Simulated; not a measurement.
# What PBE and PBE0 cost for La2O2

La2O2 has 4 atoms, and is taken here with a charge of −1 and with spin multiplicity 2. A run at the PBE0-D4/def2-TZVPD level (166 basis functions) finished in 2.3 s, on 4 threads of an AMD EPYC 9B45 (Zen 5), building on an earlier run.

Neighbour distances: La–La 3.28 Å, La–O 2.14 Å. Single points, computed with an electronic-structure code. Settings: def2-TZVPD (166 functions); unrestricted; no search from other starts; core potential; started from an earlier run. Hardware for each run: 4 threads of an AMD EPYC 9B45 (Zen 5).

| Method | Energy (hartree) | Wall time |
| --- | --- | --- |
| PBE-D4 | −213.76341 | 1.8 s |
| r²SCAN-D4 | −213.82249 | 7.5 s |
| PBE0-D4 | −213.69617 | 2.3 s |

No ratio to PBE-D4 is drawn for r²SCAN-D4 or PBE0-D4, because of a start from an earlier run. The highest filled level lies above zero in at least one run, where the extra charge is then held only by the finite basis.

The PBE0-D4 run was launched with `dft run in.yaml --threads 4 --pin off --events-out ev --progress --plain --max-ram 3916MiB`.

Each time is the wall time of a single run on a host shared with other jobs, which makes it rough. The times of the program are those of a development build of December 2026. Results belong to these settings; their convergence is not shown here.
